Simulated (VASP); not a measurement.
# The cost of calculations on Mg16S15

The system is a supercell of composition Mg16S15. A run at the HSE06 level (31 atoms, 1×1×1 k mesh) finished in 3.1 min in VASP, on one NVIDIA H100 GPU and 1 MPI rank on an AMD EPYC 7R13 (Zen 3). Every run below took under ten minutes.

Cell: 31 atoms, edges of 9.807 Å, angles of 109.5°, 23.42 Å³ per atom. Single point with forces and stress, computed with VASP 6.6.1. Settings: plane waves to 520 eV with PAW (Mg, S); a 1×1×1 k mesh; no spin polarisation. r²SCANh (PRECFOCK = Fast) took 4.8 min on one NVIDIA H100 GPU and 1 MPI rank on an AMD EPYC 7R13 (Zen 3). Result: gap 3.49 eV, pressure −1.4 GPa, largest force 0.040 eV/Å.

The time of r²SCANh includes a first step with PBE, which took 45 s.

Another structure of this composition: 31 atoms, edges of 9.058 Å, angles of 109.5°, 18.46 Å³ per atom. Single point with forces, stress and fields on a grid, computed with VASP 6.6.1. Settings: plane waves to 520 eV with PAW (Mg, S); a 1×1×1 k mesh; no spin polarisation. HSE06 (PRECFOCK = Fast) took 3.1 min on one NVIDIA H100 GPU and 1 MPI rank on an AMD EPYC 7R13 (Zen 3). Result: gap 2.32 eV, pressure −2.3 GPa, largest force 0.037 eV/Å.

The time of HSE06 includes a first step with PBE, which took 34 s.

Each step of the HSE06 run was launched with `mpirun -np 1 vasp_gam > vasp.out`.

Each time is the wall time of a single run on a shared host, where other jobs can slow it. Other jobs may have used the GPU too. Gaps lie between the cell's highest filled and lowest empty level on the k mesh. The 1×1×1 mesh is coarse, and a denser one would cost more. The results hold for the settings shown, and need not be converged.
